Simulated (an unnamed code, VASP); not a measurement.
# MgSiSe3: results and run times by method

The system is a crystal of composition MgSiSe3. A relaxation of cell and atoms at the r²SCAN+rVV10 level (5 atoms, 8×8×8 k mesh) took 2.9 min in the unnamed code, on 2 threads of an Intel Xeon Platinum 8488C (Sapphire Rapids).

Starting cell: 5 atoms, space group R3m, edges of 9.705 Å, angles of 21.4°, 21.23 Å³ per atom. Relaxation of cell and atoms, computed with the unnamed code. Settings: plane waves to 500 eV with PAW; an 8×8×8 k mesh; no spin polarisation. r²SCAN+rVV10 took 2.9 min on 2 threads of an Intel Xeon Platinum 8488C (Sapphire Rapids). Result: relaxed volume 21.54 Å³/atom, no gap.

Another cell: 10 atoms, edges of 9.731, 19.453 and 9.732 Å, angles of 21.3°, 21.2° and 21.3°, 21.28 Å³ per atom. Single point with forces and stress, computed with VASP 6.6.1. Settings: plane waves to 600 eV with PAW (Mg, Se, Si); a 6×4×6 k mesh; no spin polarisation; PBEsol. Result: no gap, pressure 0.1 GPa, largest force 0.030 eV/Å.

The r²SCAN+rVV10 run was launched with `dft run input.yaml --threads 2 --pin off --max-ram 2211MiB --backend cpu --events-out ev --progress --plain --runs-dir out`.

Times are wall-clock times, each measured once on a host shared with other jobs, which makes it rough. The times of the unnamed code are those of a development build of December 2026. Results belong to these settings; their convergence is not shown here.
